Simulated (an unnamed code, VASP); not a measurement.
# VAlN2: LDA and r²SCAN

The system is a crystal of composition VAlN2. A relaxation of cell and atoms at the r²SCAN level (4 atoms, 6×6×4 k mesh) finished in 2.9 min in the unnamed code, on 1 thread of an Intel Xeon at 2.5 GHz (Skylake/Cascade Lake).

Starting cell: 4 atoms, space group P-4m2, edges of 3.298, 3.298 and 4.647 Å, angles of 90°, 12.64 Å³ per atom. Relaxation of cell and atoms, computed with the unnamed code. Further output: populations. Settings: plane waves to 500 eV with PAW; a 6×6×4 k mesh; spin-polarised. r²SCAN took 2.9 min on 1 thread of an Intel Xeon at 2.5 GHz (Skylake/Cascade Lake). Result: relaxed volume 11.13 Å³/atom, no gap, net moment 2.00 μB.

Starting cell: 4 atoms, space group P-4m2, edges of 3.080, 3.080 and 4.408 Å, angles of 90°, 10.45 Å³ per atom. Relaxation of cell and atoms, run with VASP 6.6.1. Further output: populations. Settings: plane waves to 600 eV with PAW (Al, N, V_sv); a 14×14×10 k mesh; spin-polarised; LDA. Result: relaxed volume 10.41 Å³/atom, no gap.

The r²SCAN run was launched with `dft run input.yaml --threads 1 --pin off --max-ram 2560MiB --backend cpu --events-out ev --progress --plain --runs-dir out`.

Each time is the wall time of a single run on a shared host, where other jobs can slow it. The unnamed code was a development build of December 2026, and later builds may differ in speed. With spin, its times can include a search for a lower state. Some runs may not have reached the lowest state. The results hold for the settings shown, and need not be converged.
